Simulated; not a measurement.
# Ge5O5 at 3 levels of theory: results, times and hardware

Ge5O5 has 10 atoms, and is taken here as neutral and with spin multiplicity 1. A run at the PBE0-D4/def2-TZVP level (395 basis functions) needed 43 s, on 4 threads of an Arm Neoverse V1, building on an earlier run.

Neighbour distances: Ge–Ge 2.57 to 2.62 Å, Ge–O 1.74 to 2.06 Å, O–O 1.53 Å. Single points, computed with an electronic-structure code. Settings: def2-TZVP (395 functions); no search from other starts; started from an earlier run. Each run used 4 threads of an Arm Neoverse V1.
- PBE-D4 (also forces): 15 s; energy −10759.55394 hartree, HOMO–LUMO gap 1.77 eV, dipole 1.77 D
- r²SCAN-D4: 24 s; energy −10761.23532 hartree, HOMO–LUMO gap 1.98 eV
- PBE0-D4: 43 s; energy −10759.75137 hartree, HOMO–LUMO gap 3.21 eV

No ratio to PBE-D4 is drawn for r²SCAN-D4 or PBE0-D4, since the runs differ in settings.

The PBE0-D4 run was launched with `dft run in.yaml --threads 4 --pin off --events-out ev --progress --plain --max-ram 6963MiB`.

Times are wall-clock times, each measured once on a shared host, where other jobs can slow it. The times of the program are those of a development build of December 2026. The results hold for the settings shown, and need not be converged.
